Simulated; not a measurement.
# Timings for C2H8AlSi: HF and r²SCAN

C2H8AlSi (SMILES C[CH2][AlH][SiH2+]) has 12 atoms, and is taken here with a charge of +1 and with spin multiplicity 1. A run at the r²SCAN-D4/def2-SVP level (104 basis functions) needed 2.0 s, on 2 threads of an Arm Neoverse V1. Every run below took under ten seconds.

Neighbour distances include: Al–Si 2.52 Å, Al–C 1.97 Å, C–C 1.55 Å, Si–H 1.48 to 1.49 Å. Single points, computed with an electronic-structure code. Each run used 2 threads of an Arm Neoverse V1.

| Method | Basis | Energy (hartree) | Wall time | Notes |
| --- | --- | --- | --- | --- |
| r²SCAN-D4 | def2-SVP (104 functions) | −612.26110 | 2.0 s | no search from other starts |
| HF | STO-3G (36 functions) | −603.88694 | 0.16 s |  |

No cost ratio is given, since the runs differ in settings.

The r²SCAN-D4/def2-SVP run was launched with `dft run input.yaml --threads 2 --pin off --max-ram 4350MiB --events-out events.jsonl --progress --plain --runs-dir runs`.

Times are wall-clock times, each measured once on a shared host, where other jobs can slow it. The times of the program are those of a development build of December 2026. Unless noted, its times include a search for a lower state from other starts. Results belong to these settings; their convergence is not shown here.
